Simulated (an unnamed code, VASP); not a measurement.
# How long does HSE06 take for K8Ta7AgO24?

The system is a supercell of composition K8Ta7AgO24 with a charge of +1 per cell. A run at the HSE06 level (40 atoms, 1×1×1 shifted k mesh) took 37 s in the unnamed code, on one NVIDIA H100 GPU and 2 threads of an AMD EPYC 7R13 (Zen 3).

Cell: 40 atoms, edges of 7.971 Å, angles of 90°, 12.66 Å³ per atom. Single point with forces, populations and analysis of states, computed with the unnamed code. Settings: plane waves to 420 eV with PAW; a 1×1×1 shifted k mesh; spin-polarised; symmetry off. HSE06 took 37 s on one NVIDIA H100 GPU and 2 threads of an AMD EPYC 7R13 (Zen 3). Result: gap 0.52 eV, largest force 0.153 eV/Å, net moment 1.00 μB.

At one k point in this cell, the results of HSE06 may be off.

The cell is the same as above. Single point with forces, stress and populations, run with VASP 6.6.1. Settings: plane waves to 520 eV with PAW (Ag, K_sv, O, Ta_pv); a 1×1×1 shifted k mesh; spin-polarised; symmetry off; PBEsol. Result: largest force 0.069 eV/Å, net moment 0.01 μB.

The HSE06 run was launched with `dft run in.yaml --threads 2 --pin off --max-ram 20900MiB --runs-dir r --events-out ev --progress --plain --backend cuda --devices 0, --max-vram 18GiB`.

Times are wall-clock times, each measured once on a shared host, where other jobs can slow it. Other jobs may have used the GPU too. The unnamed code was a development build of December 2026, and later builds may differ in speed. With spin, its times can include a search for a lower state. Gaps lie between the cell's highest filled and lowest empty level on the k mesh. The 1×1×1 mesh is coarse, and a denser one would cost more. The results hold for the settings shown, and need not be converged.
